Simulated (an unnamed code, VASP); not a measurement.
# YOs2Ge2 at 2 levels of theory: results, times and hardware

The system is a crystal of composition YOs2Ge2. A relaxation of cell and atoms at the r²SCAN level (5 atoms, 12×12×12 k mesh) needed 5.8 min in the unnamed code, on 1 thread of an Arm Neoverse V1.

Starting cell: 5 atoms, space group I4/mmm, edges of 5.737 Å, angles of 136.6°, 136.6° and 63°, 17.57 Å³ per atom. Relaxation of cell and atoms, run with the unnamed code. Settings: plane waves to 500 eV with PAW; a 12×12×12 k mesh; no spin polarisation. r²SCAN took 5.8 min on 1 thread of an Arm Neoverse V1. Result: relaxed volume 17.75 Å³/atom, no gap.

Another cell: 5 atoms, space group I4/mmm, edges of 4.257, 4.257 and 5.826 Å, angles of 68.6°, 68.6° and 90°, 18.08 Å³ per atom. Single point with forces, stress and populations, computed with VASP 6.6.1. Settings: plane waves to 600 eV with PAW (Ge_d, Os, Y_sv); a 5×5×5 k mesh; noncollinear spin; PBE+SOC. Result: pressure 0.3 GPa, largest force 0.024 eV/Å.

The r²SCAN run was launched with `dft run input.yaml --threads 1 --pin off --max-ram 2560MiB --backend cpu --events-out ev --progress --plain --runs-dir out`.

Each time is the wall time of a single run on a shared host, where other jobs can slow it. The unnamed code was a development build of December 2026, and later builds may differ in speed. The results hold for the settings shown, and need not be converged.
